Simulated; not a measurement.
# Timings for CaO: PBE, HSE06 and more

The system is a crystal of composition CaO. A run at the HSE06 level (8 atoms, 6×6×2 k mesh) needed 30 s, on one NVIDIA H100 GPU and 2 threads of an AMD EPYC 7R13 (Zen 3). Every run below took under a minute.

Cell: 8 atoms, space group P6_3mc, edges of 3.733, 3.733 and 11.692 Å, angles of 90°, 90° and 120°, 17.64 Å³ per atom. Single points with forces, stress and bands on a path, computed with an electronic-structure code. Settings: no spin polarisation.
- PBE (plane waves to 420 eV with PAW; 12×12×2 mesh; also fields on a grid): 15 s on 2 threads of an AMD EPYC 7R13 (Zen 3); gap 3.41 eV, pressure 1.4 GPa, largest force 0.011 eV/Å
- r²SCAN (plane waves to 500 eV with PAW; 12×12×2 mesh): 15 s on 2 threads of an AMD EPYC 7R13 (Zen 3); gap 3.85 eV, pressure 0.0 GPa, largest force 0.000 eV/Å
- HSE06 (plane waves to 420 eV with PAW; 6×6×2 mesh): 30 s on one NVIDIA H100 GPU and 2 threads of an AMD EPYC 7R13 (Zen 3); gap 4.82 eV, pressure 0.1 GPa, largest force 0.012 eV/Å
- PBE0 (plane waves to 420 eV with PAW; 6×6×2 mesh): 45 s on one NVIDIA H100 GPU and 2 threads of an AMD EPYC 7R13 (Zen 3); gap 5.53 eV, pressure 0.1 GPa, largest force 0.011 eV/Å

No ratio to PBE is drawn for r²SCAN, HSE06 or PBE0, since the runs differ in hardware or settings.

Starting cell: 8 atoms, space group P6_3mc, edges of 3.706, 3.706 and 11.640 Å, angles of 90°, 90° and 120°, 17.30 Å³ per atom. Relaxation of cell and atoms, computed with an electronic-structure code. Settings: plane waves to 500 eV with PAW; a 12×12×2 k mesh; no spin polarisation. r²SCAN+rVV10 took 57 s on 2 threads of an AMD EPYC 7R13 (Zen 3). Result: relaxed volume 17.49 Å³/atom, gap 3.79 eV.

The r²SCAN+rVV10 run was launched with `dft run input.yaml --threads 2 --pin off --max-ram 29491MiB --backend cpu --events-out ev --progress --plain --runs-dir out`.

Each time is the wall time of a single run on a shared host, where other jobs can slow it. Other jobs may have used the GPU too. The times of the program are those of a development build of December 2026. Gaps are read on the k mesh, which can miss the band edges. Results belong to these settings; their convergence is not shown here.
